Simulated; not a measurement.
# Si2NH6SCl at 3 levels of theory: results, times and hardware

Si2NH6SCl (SMILES [SiH3]N(S)[SiH2]Cl) has 11 atoms, and is taken here as neutral and with spin multiplicity 1. A run at the CCSD(T)/def2-SVP level (116 basis functions) finished in 7.5 s, on 2 threads of an Intel Xeon 6975P-C (Granite Rapids). Every run below took under ten seconds.

Neighbour distances include: Si–Cl 2.08 Å, N–S 1.73 Å, Si–N 1.74 to 1.76 Å, S–H 1.36 Å. Single points, computed with an electronic-structure code. Each one ran with 2 threads of an Intel Xeon 6975P-C (Granite Rapids).
- MP2 (def2-TZVPP, 283 functions; 21 frozen orbitals): 7.2 s; energy −1493.81895 hartree, correlation energy −0.82356 hartree
- CCSD(T) (def2-SVP, 116 functions; 21 frozen orbitals): 7.5 s; energy −1493.13354 hartree, correlation energy −0.71463 hartree

No ratio is drawn from the two times, since the runs differ in settings.

Another geometry was used too. Neighbour distances include: Si–Cl 2.00 Å, N–S 1.72 Å, Si–N 1.74 to 1.75 Å, S–H 1.35 Å. Single point, computed with an electronic-structure code. Settings: def2-SVP (116 functions); no search from other starts. r²SCAN-D4 took 1.8 s on 2 threads of an Intel Xeon 6975P-C (Granite Rapids). Result: energy −1495.16472 hartree, HOMO–LUMO gap 5.14 eV.

The CCSD(T)/def2-SVP run was launched with `dft run input.yaml --threads 2 --pin off --max-ram 5220MiB --events-out events.jsonl --progress --plain --runs-dir runs`.

Each time is the wall time of a single run on a host shared with other jobs, which makes it rough. The program was a development build of December 2026, and later builds may differ in speed. Unless noted, its times include a search for a lower state from other starts. Results belong to these settings; their convergence is not shown here.
